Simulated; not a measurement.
# What r²SCAN and CCSD(T) cost for CH2FO

CH2FO (SMILES O[CH+]F) has 5 atoms, and is taken here with a charge of +1 and with spin multiplicity 1. A run at the CCSD(T)/def2-TZVPP level (121 basis functions) needed 24 s, on 1 thread of an Intel Xeon at 2.5 GHz (Skylake/Cascade Lake). Every run below took under a minute.

Neighbour distances: C–F 1.24 Å, C–O 1.24 Å, O–H 0.98 Å, C–H 1.11 Å. Single points, run with an electronic-structure code. Each one ran with 1 thread of an Intel Xeon at 2.5 GHz (Skylake/Cascade Lake).

| Method | Basis | Energy (hartree) | Correlation energy (hartree) | HOMO–LUMO gap (eV) | Wall time | Notes |
| --- | --- | --- | --- | --- | --- | --- |
| PBE0 | def2-TZVPD (135 functions) | −213.90796 | – | 10.05 | 5.7 s | also forces |
| CCSD(T) | def2-TZVPP (121 functions) | −213.76922 | −0.65240 | – | 24 s | 3 frozen orbitals |

No ratio is drawn from the two times, since the runs differ in settings.

Another geometry was used too. Neighbour distances: C–F 1.27 Å, C–O 1.22 Å, O–H 0.99 Å, C–H 1.10 Å. Single point, run with an electronic-structure code. Settings: def2-SVP (52 functions); no search from other starts. r²SCAN-D4 took 2.6 s on 1 thread of an Intel Xeon at 2.5 GHz (Skylake/Cascade Lake). Result: energy −213.76759 hartree.

A busy host probably lengthened the run of r²SCAN-D4.

The CCSD(T)/def2-TZVPP run was launched with `dft run input.yaml --threads 1 --pin off --max-ram 2610MiB --events-out events.jsonl --progress --plain --runs-dir runs`.

Times are wall-clock times, each measured once on a shared host, where other jobs can slow it. The times of the program are those of a development build of December 2026. Unless noted, its times include a search for a lower state from other starts. Results belong to these settings; their convergence is not shown here.
